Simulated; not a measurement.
# How long does r²SCAN take for C3H3CaLi?

C3H3CaLi has 8 atoms, and is taken here as neutral and with spin multiplicity 1. A run at the r²SCAN-D4/def2-SVP level (90 basis functions) finished in 1.2 s, on 2 threads of an Intel Xeon Platinum 8488C (Sapphire Rapids). Every run below took under ten seconds.

Neighbour distances include: Ca–C 2.30 to 2.58 Å, Li–Ca 3.66 Å, C–C 1.23 to 1.40 Å, Li–C 1.91 to 2.20 Å. Single points, computed with an electronic-structure code. Each one ran with 2 threads of an Intel Xeon Platinum 8488C (Sapphire Rapids).

| Method | Basis | Energy (hartree) | Wall time | Notes |
| --- | --- | --- | --- | --- |
| r²SCAN-D4 | def2-SVP (90 functions) | −800.82144 | 1.2 s | no search from other starts |
| HF | STO-3G (36 functions) | −791.01817 | 0.16 s |  |

No cost ratio is given, since the runs differ in settings.

The r²SCAN-D4/def2-SVP run was launched with `dft run input.yaml --threads 2 --pin off --max-ram 4350MiB --events-out events.jsonl --progress --plain --runs-dir runs`.

Each time is the wall time of a single run on a host shared with other jobs, which makes it rough. The program was a development build of December 2026, and later builds may differ in speed. Unless noted, its times include a search for a lower state from other starts. The results hold for the settings shown, and need not be converged.
